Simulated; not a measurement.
What PBE and CCSD(T) cost for TiO2

TiO2 has 3 atoms, and is taken here as neutral and with spin multiplicity 5, which need not be its ground state. A run at the CCSD(T)/def2-TZVPP level (126 basis functions) finished in 11 s, on 4 threads of an Arm Neoverse V1, building on an earlier run.

Neighbour distances: Ti–O 2.03 Å, O–O 1.32 Å. Single points, computed with an electronic-structure code. Settings: unrestricted; no search from other starts. Hardware for each run: 4 threads of an Arm Neoverse V1.

Method      Basis                       Energy (hartree)  Correlation energy (hartree)  Wall time  Notes
PBE-D4      def2-TZVP (107 functions)   −999.46520        –                             1.7 s      started from an earlier run
r²SCAN-D4   def2-TZVP (107 functions)   −999.73509        –                             7.5 s      started from an earlier run
HF          STO-3G (28 functions)       −987.33043        –                             0.50 s
HSE06-D4    def2-TZVP (107 functions)   −999.46099        –                             3.9 s      started from an earlier run
r²SCANh-D4  def2-TZVP (107 functions)   −999.71387        –                             8.0 s      started from an earlier run
ωB97X-V     def2-TZVP (107 functions)   −999.64692        –                             15 s       started from an earlier run
MP2         def2-TZVP (107 functions)   −998.83028        −0.69767                      1.1 s      7 frozen orbitals; started from an earlier run
RPA@PBE     def2-TZVP (107 functions)   −999.19156        −1.14559                      2.1 s      7 frozen orbitals; started from an earlier run
CCSD(T)     def2-TZVPP (126 functions)  −998.93785        −0.79925                      11 s       7 frozen orbitals; started from an earlier run

No ratio to PBE-D4/def2-TZVP is drawn for the higher levels, because of different settings or a start from an earlier run.

The CCSD(T)/def2-TZVPP run was launched with:
    dft run in.yaml --threads 4 --pin off --events-out ev --progress --plain --max-ram 3916MiB

Times are wall-clock times, each measured once on a shared host, where other jobs can slow it. The times of the program are those of a development build of December 2026. The results hold for the settings shown, and need not be converged.
